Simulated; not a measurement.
Si5H12O3 at 2 levels of theory: results, times and hardware

Si5H12O3 has 20 atoms, and is taken here as neutral and with spin multiplicity 1. A geometry optimisation at the PBE0-D4/STO-3G level (72 basis functions) needed 2.7 min, on 2 threads of an Arm Neoverse V2.

Neighbour distances at the start: Si–Si 2.22 Å, Si–O 1.68 Å, Si–H 1.46 Å. Geometry optimisations, run with an electronic-structure code. Settings: STO-3G (72 functions).

Method   Energy (hartree)  Dipole (D)  Wall time  Hardware
BLYP-D4  −1660.35257       1.05        12 min     1 thread, AMD EPYC (Zen 3)
PBE0-D4  −1659.78511       1.09        2.7 min    2 threads, Arm Neoverse V2

No ratio is drawn from the two times, since the runs differ in hardware.

The PBE0-D4 run was launched with:
    dft run input.yaml --threads 2 --pin off --max-ram 3072MiB --backend cpu --events-out ev --progress --plain --runs-dir out

Each time is the wall time of a single run on a shared host, where other jobs can slow it. The times of the program are those of a development build of December 2026. Unless noted, its times include a search for a lower state from other starts. Results belong to these settings; their convergence is not shown here.
